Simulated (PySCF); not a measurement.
How long does PBE0 take for C5H16N2Si2?

C5H16N2Si2 has 25 atoms, and is taken here as neutral and with spin multiplicity 1. An NMR calculation at the PBE0/pcSseg-1 level (247 basis functions) needed 56 s in PySCF, on 1 thread of an Arm Neoverse V2. Every run below took under five minutes.

Neighbour distances include: Si–Si 2.55 Å, Si–N 1.74 to 1.75 Å, Si–C 1.90 Å, C–C 1.52 to 1.54 Å. NMR calculations, run with PySCF 2.14.0 (with in-house routines). Settings: pcSseg-1 (247 functions); density fitting. Each run used 1 thread of an Arm Neoverse V2.

Method  Mean C shielding (ppm)  Mean H shielding (ppm)  HOMO–LUMO gap (eV)  Wall time  Notes
KT3     157.7                   29.55                   5.00                74 s
PBE0    161.0                   29.48                   7.09                56 s       continuum solvent, tetrahydrofuran

No ratio is drawn from the two times, since the runs differ in settings.

Each time is the wall time of a single run on a shared host, where other jobs can slow it. The results hold for the settings shown, and need not be converged.
